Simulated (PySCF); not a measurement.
# What BLYP and PBE0 cost for C3H9NOSi

C3H9NOSi (SMILES CN(C)[SiH2]C=O) has 15 atoms, and is taken here as neutral and with spin multiplicity 1. An NMR calculation at the PBE0/pcSseg-1 level (154 basis functions) needed 17 s in PySCF, on 1 thread of an Arm Neoverse V1. Every run below took under a minute.

Neighbour distances include: Si–N 1.72 Å, Si–C 1.92 Å, C–O 1.20 Å, C–N 1.44 to 1.45 Å. NMR calculations, computed with PySCF 2.14.0 (with in-house routines). Settings: pcSseg-1 (154 functions); density fitting.

| Method | Mean C shielding (ppm) | Mean H shielding (ppm) | HOMO–LUMO gap (eV) | Wall time | Hardware | Notes |
| --- | --- | --- | --- | --- | --- | --- |
| BLYP | 65.8 | 27.48 | 2.72 | 41 s | 1 thread, Arm Neoverse V2 | also fields on a grid |
| PBE0 | 75.7 | 27.49 | 5.18 | 17 s | 1 thread, Arm Neoverse V1 | also field gradients |

No cost ratio is given, since the runs differ in hardware and settings.

Each time is the wall time of a single run on a host shared with other jobs, which makes it rough. Results belong to these settings; their convergence is not shown here.
